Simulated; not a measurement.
# AlSiN2: results and run times by method

AlSiN2 (SMILES [N-]=[Si]=[N][Al]) has 4 atoms, and is taken here with a charge of −1 and with spin multiplicity 3, which need not be its ground state. A run at the PBE0/def2-TZVPD level (160 basis functions) finished in 22 s, on 1 thread of an Arm Neoverse V1.

Neighbour distances: Si–N 1.58 to 1.63 Å, Al–N 1.74 Å. Single point, run with an electronic-structure code. Settings: def2-TZVPD (160 functions); unrestricted. PBE0 took 22 s on 1 thread of an Arm Neoverse V1. Result: energy −641.04470 hartree.

Another geometry was used too. Neighbour distances: Si–N 1.57 to 1.66 Å, Al–N 1.74 Å. Single point, run with an electronic-structure code. Settings: def2-SVPD (88 functions); unrestricted; no search from other starts. r²SCAN-D4 took 23 s on 1 thread of an Arm Neoverse V1. Result: energy −640.97885 hartree.

The PBE0/def2-TZVPD run was launched with `dft run input.yaml --threads 1 --pin off --max-ram 2610MiB --events-out events.jsonl --progress --plain --runs-dir runs`.

Each time is the wall time of a single run on a shared host, where other jobs can slow it. The program was a development build of December 2026, and later builds may differ in speed. Unless noted, its times include a search for a lower state from other starts. The results hold for the settings shown, and need not be converged.
